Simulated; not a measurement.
# Timings for BaPb3: PBE and r²SCAN

The system is a crystal of composition BaPb3. A relaxation of cell and atoms at the r²SCAN level (4 atoms, 10×10×10 k mesh) needed 2.5 min, on 1 thread of an Arm Neoverse V1. Every run below took under five minutes.

Starting cell: 4 atoms, space group Fm-3m, edges of 5.938 Å, angles of 60°, 37.02 Å³ per atom. Relaxations of cell and atoms, computed with an electronic-structure code. Settings: a 10×10×10 k mesh; no spin polarisation. Each run used 1 thread of an Arm Neoverse V1.
- PBE (plane waves to 420 eV with PAW): 67 s; relaxed volume 35.30 Å³/atom, no gap
- r²SCAN (plane waves to 500 eV with PAW): 2.5 min; relaxed volume 34.52 Å³/atom, no gap

No ratio is drawn from the two times, since the runs differ in settings.

The r²SCAN run was launched with `dft run input.yaml --threads 1 --pin off --max-ram 3072MiB --backend cpu --events-out ev --progress --plain --runs-dir out`.

Times are wall-clock times, each measured once on a host shared with other jobs, which makes it rough. The program was a development build of December 2026, and later builds may differ in speed. Results belong to these settings; their convergence is not shown here.
